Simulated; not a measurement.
# Ag2Cd2O3: results and run times by method

The system is a crystal of composition Ag2Cd2O3. A run at the r²SCAN level (7 atoms, 10×10×10 k mesh) took 2.2 min, on 1 thread of an Arm Neoverse N1.

Starting cell: 7 atoms, space group I4/mmm, edges of 5.893 Å, angles of 125.9°, 125.9° and 80.1°, 18.53 Å³ per atom. Relaxation of cell and atoms, computed with an electronic-structure code. Settings: plane waves to 420 eV with PAW; a 3×3×3 k mesh; no spin polarisation. PBE took 75 s on 1 thread of an Arm Neoverse N1. Result: relaxed volume 16.70 Å³/atom, no gap.

Another cell: 7 atoms, space group I4/mmm, edges of 6.134 Å, angles of 136.2°, 136.2° and 63.7°, 15.58 Å³ per atom. Single point with forces and stress, run with an electronic-structure code. Settings: plane waves to 500 eV with PAW; a 10×10×10 k mesh; no spin polarisation. r²SCAN took 2.2 min on 1 thread of an Arm Neoverse N1. Result: no gap, pressure −4.0 GPa, largest force 0.111 eV/Å.

The r²SCAN run was launched with `dft run input.yaml --threads 1 --pin off --max-ram 2560MiB --backend cpu --events-out ev --progress --plain --runs-dir out`.

Times are wall-clock times, each measured once on a shared host, where other jobs can slow it. The program was a development build of December 2026, and later builds may differ in speed. The 3×3×3 mesh is coarse, and a denser one would cost more. Results belong to these settings; their convergence is not shown here.
